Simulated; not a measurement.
# Timings for C4H7O: r²SCAN, CCSD(T) and more

C4H7O (SMILES [CH2]C=C(C)O) has 12 atoms, and is taken here as neutral and with spin multiplicity 2. A run at the CCSD(T)/def2-SVP level (105 basis functions) took 40 s, on 2 threads of an Intel Xeon at 2.5 GHz (Skylake/Cascade Lake). Every run below took under a minute.

Neighbour distances: C–O 1.35 Å, C–C 1.39 to 1.48 Å, O–H 0.96 Å, C–H 1.09 to 1.10 Å. Single points, computed with an electronic-structure code. Settings: unrestricted. Each one ran with 2 threads of an Intel Xeon at 2.5 GHz (Skylake/Cascade Lake).
- MP2 (def2-TZVPP, 253 functions; 5 frozen orbitals): 13 s; energy −231.32732 hartree, correlation energy −0.86753 hartree
- CCSD(T) (def2-SVP, 105 functions; 5 frozen orbitals): 40 s; energy −230.97816 hartree, correlation energy −0.78173 hartree

No cost ratio is given, since the runs differ in settings. ⟨S²⟩ of the unrestricted determinant reaches 0.94, against 0.75 for a pure spin state.

Another geometry was used too. Neighbour distances: C–O 1.37 Å, C–C 1.37 to 1.49 Å, O–H 0.97 Å, C–H 1.07 to 1.09 Å. Single point, computed with an electronic-structure code. Settings: def2-SVP (105 functions); unrestricted; no search from other starts. r²SCAN-D4 took 4.8 s on 2 threads of an Intel Xeon at 2.5 GHz (Skylake/Cascade Lake). Result: energy −231.50018 hartree.

The CCSD(T)/def2-SVP run was launched with `dft run input.yaml --threads 2 --pin off --max-ram 4350MiB --events-out events.jsonl --progress --plain --runs-dir runs`.

Times are wall-clock times, each measured once on a host shared with other jobs, which makes it rough. The program was a development build of December 2026, and later builds may differ in speed. Unless noted, its times include a search for a lower state from other starts. Results belong to these settings; their convergence is not shown here.
